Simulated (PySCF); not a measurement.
CH7BrGe2 at 2 levels of theory: results, times and hardware

CH7BrGe2 (SMILES [CH3][GeH]([GeH3])[Br]) has 11 atoms, and is taken here as neutral and with spin multiplicity 1. An NMR calculation at the PBE0/pcSseg-1 level (175 basis functions) took 37 s in PySCF, on 1 thread of an Arm Neoverse N1.

Neighbour distances include: Ge–Br 2.30 Å, Ge–Ge 2.41 Å, Ge–C 1.98 Å, Ge–H 1.50 to 1.54 Å. NMR calculations, run with PySCF 2.14.0 (with in-house routines). Settings: density fitting. Each run used 1 thread of an Arm Neoverse N1.

Method  Basis                     Mean C shielding (ppm)  Mean H shielding (ppm)  HOMO–LUMO gap (eV)  Wall time  Notes
PBE     cc-pVDZ (130 functions)   184.7                   28.84                   5.23                55 s
PBE0    pcSseg-1 (175 functions)  178.5                   28.96                   7.29                37 s       also field gradients

No cost ratio is given, since the runs differ in settings.

Times are wall-clock times, each measured once on a host shared with other jobs, which makes it rough. Results belong to these settings; their convergence is not shown here.
